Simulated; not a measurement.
# RuIn15O24 at 4 levels of theory: results, times and hardware

The system is a supercell of composition RuIn15O24. A run at the HSE06 level (40 atoms, 1×1×1 shifted k mesh) took 7.8 min, on 8 threads of an Arm Neoverse V2, building on an earlier run. Every run below took under ten minutes.

Cell: 40 atoms, edges of 8.910 Å, angles of 109.5°, 13.61 Å³ per atom. Single points with forces, computed with an electronic-structure code. Settings: a 1×1×1 shifted k mesh; spin-polarised; total moment held. Each one ran with 8 threads of an Arm Neoverse V2.

| Method | Basis | Gap (eV) | Largest force (eV/Å) | Net moment (μB) | Wall time | Notes |
| --- | --- | --- | --- | --- | --- | --- |
| LDA | PAW (an earlier set), 420 eV | 0.02 | 0.401 | 1.00 | 15 s |  |
| PBE | PAW (an earlier set), 550 eV | 0.24 | 0.018 | 1.00 | 26 s |  |
| r²SCAN | PAW (an earlier set), 500 eV | 0.87 | 0.300 | 1.00 | 28 s |  |
| HSE06 | PAW (an earlier set), 420 eV | 2.51 | 0.380 | 1.00 | 7.8 min | started from an earlier run; also populations, field gradients and analysis of states |

No ratio to PBE is drawn for r²SCAN or HSE06, since the runs differ in settings. From LDA to HSE06 the gap goes from 0.02 to 2.51 eV.

The HSE06 run was launched with `dft run input.yaml --threads 8 --pin off --max-ram 18841MiB --backend cpu --events-out ev --progress --plain --runs-dir out`.

Times are wall-clock times, each measured once on a host shared with other jobs, which makes it rough. The times of the program are those of a development build of December 2026. With spin, its times can include a search for a lower state. Gaps lie between the cell's highest filled and lowest empty level on the k mesh. The 1×1×1 mesh is coarse, and a denser one would cost more. The results hold for the settings shown, and need not be converged.
